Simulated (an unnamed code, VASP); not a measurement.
# The cost of calculations on LuTlS2

The system is a crystal of composition LuTlS2. A relaxation of cell and atoms at the r²SCAN+rVV10 level (8 atoms, 4×4×4 k mesh) took 91 s in the unnamed code, on 4 threads of an Arm Neoverse V1.

Starting cell: 8 atoms, space group I-42d, edges of 6.777 Å, angles of 115.3°, 115.3° and 98.3°, 29.13 Å³ per atom. Relaxation of cell and atoms, computed with the unnamed code. Further output: fields on a grid. Settings: plane waves to 500 eV with PAW; a 4×4×4 k mesh; no spin polarisation. r²SCAN+rVV10 took 91 s on 4 threads of an Arm Neoverse V1. Result: relaxed volume 29.31 Å³/atom, gap 2.84 eV.

The cell is the same as at the start above. Single point with forces and stress, computed with VASP 6.6.1. Settings: plane waves to 600 eV with PAW (Lu, S, Tl_d); a 6×6×6 k mesh; no spin polarisation; PBEsol. Result: gap 2.45 eV, pressure 0.1 GPa, largest force 0.034 eV/Å.

The r²SCAN+rVV10 run was launched with `dft run input.yaml --threads 4 --pin off --max-ram 4608MiB --backend cpu --events-out ev --progress --plain --runs-dir out`.

Each time is the wall time of a single run on a shared host, where other jobs can slow it. The times of the unnamed code are those of a development build of December 2026. Gaps are read on the k mesh, which can miss the band edges. The results hold for the settings shown, and need not be converged.
